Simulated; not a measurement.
# HfAg12: results and run times by method

HfAg12 has 13 atoms, and is taken here as neutral and with spin multiplicity 1. A run at the RPA@PBE/def2-TZVP level (520 basis functions) took 19 s, on one NVIDIA H100 GPU and 2 threads of an AMD EPYC 7R13 (Zen 3), building on an earlier run. Every run below took under a minute.

Neighbour distances: Hf–Ag 2.84 to 3.00 Å, Ag–Ag 2.69 to 3.62 Å. Single points, computed with an electronic-structure code. Settings: def2-TZVP (520 functions); no search from other starts; core potential; started from an earlier run. Each run used one NVIDIA H100 GPU and 2 threads of an AMD EPYC 7R13 (Zen 3).

| Method | Energy (hartree) | Correlation energy (hartree) | HOMO–LUMO gap (eV) | Dipole (D) | Wall time | Notes |
| --- | --- | --- | --- | --- | --- | --- |
| PBE-D4 | −1812.73143 | – | 0.89 | 0.46 | 14 s | density fitting; also forces |
| r²SCAN-D4 | −1813.13804 | – | 1.01 | – | 13 s | density fitting |
| HSE06-D4 | −1812.39184 | – | 1.32 | – | 16 s | density fitting |
| PBE0-D4 | −1812.40283 | – | 1.99 | – | 16 s | density fitting |
| MP2 | −1807.66197 | −6.63769 | – | – | 23 s | no frozen orbitals |
| RPA@PBE | −1809.03525 | −8.31930 | – | – | 19 s | no frozen orbitals |

No ratio to PBE-D4 is drawn for the higher levels, since the runs differ in settings.

The RPA@PBE run was launched with `dft run in.yaml --threads 2 --pin off --events-out ev --progress --plain --max-ram 32768MiB --backend cuda --devices 0, --max-vram 18GiB`.

Times are wall-clock times, each measured once on a host shared with other jobs, which makes it rough. Other jobs may have used the GPU too. The times of the program are those of a development build of December 2026. Results belong to these settings; their convergence is not shown here.
